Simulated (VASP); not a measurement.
# Cs2NaGaBr6: results and run times by method

The system is a crystal of composition Cs2NaGaBr6. A run at the r²SCAN level (10 atoms, 4×4×4 k mesh) needed 20 min in VASP, with 1 MPI rank on an AMD EPYC 7R13 (Zen 3).

Cell: 10 atoms, space group Fm-3m, edges of 7.885 Å, angles of 60°, 34.66 Å³ per atom. Single points with forces and stress, computed with VASP 6.6.1. Settings: a 4×4×4 k mesh; no spin polarisation.
- PBEsol (plane waves to 500 eV with PAW (Br, Cs_sv, Ga_d, Na_pv)): 2.4 min with 1 MPI rank on an AMD EPYC (Zen 5); gap 1.36 eV, pressure −1.5 GPa, largest force 0.180 eV/Å
- r²SCAN (plane waves to 520 eV with PAW (Br, Cs_sv, Ga_d, Na_pv)): 20 min with 1 MPI rank on an AMD EPYC 7R13 (Zen 3); gap 1.90 eV, pressure −1.1 GPa, largest force 0.119 eV/Å

No ratio is drawn from the two times, since the runs differ in hardware and settings. The time of r²SCAN includes a first step with PBE, which took 4.3 min.

Each step of the r²SCAN run was launched with `mpirun -np 1 vasp_std > vasp.out`.

Each time is the wall time of a single run on a host shared with other jobs, which makes it rough. Gaps are read on the k mesh, which can miss the band edges. The results hold for the settings shown, and need not be converged.
